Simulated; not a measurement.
# C3H11BGe at 3 levels of theory: results, times and hardware

C3H11BGe (SMILES B[C](C)(C)[GeH3]) has 16 atoms, and is taken here as neutral and with spin multiplicity 1. A run at the CCSD(T)/def2-SVP level (143 basis functions) finished in 16 s, on 2 threads of an Intel Xeon 6975P-C (Granite Rapids).

Neighbour distances include: Ge–C 2.06 Å, C–C 1.53 Å, B–C 1.53 Å, Ge–H 1.54 Å. Single points, computed with an electronic-structure code. Each run used 2 threads of an Intel Xeon 6975P-C (Granite Rapids).

| Method | Basis | Energy (hartree) | Correlation energy (hartree) | Wall time | Notes |
| --- | --- | --- | --- | --- | --- |
| MP2 | def2-TZVPP (326 functions) | −2220.98789 | −0.90855 | 9.3 s | 13 frozen orbitals |
| CCSD(T) | def2-SVP (143 functions) | −2220.51542 | −0.85450 | 16 s | 13 frozen orbitals |

No cost ratio is given, since the runs differ in settings.

Another geometry was used too. Neighbour distances include: Ge–C 2.04 Å, C–C 1.53 Å, B–C 1.54 Å, Ge–H 1.50 to 1.51 Å. Single point, computed with an electronic-structure code. Settings: def2-SVP (143 functions); no search from other starts. r²SCAN-D4 took 1.6 s on 2 threads of an Intel Xeon 6975P-C (Granite Rapids). Result: energy −2222.28696 hartree, HOMO–LUMO gap 5.02 eV.

The CCSD(T)/def2-SVP run was launched with `dft run input.yaml --threads 2 --pin off --max-ram 5220MiB --events-out events.jsonl --progress --plain --runs-dir runs`.

Times are wall-clock times, each measured once on a host shared with other jobs, which makes it rough. The program was a development build of December 2026, and later builds may differ in speed. Unless noted, its times include a search for a lower state from other starts. Results belong to these settings; their convergence is not shown here.
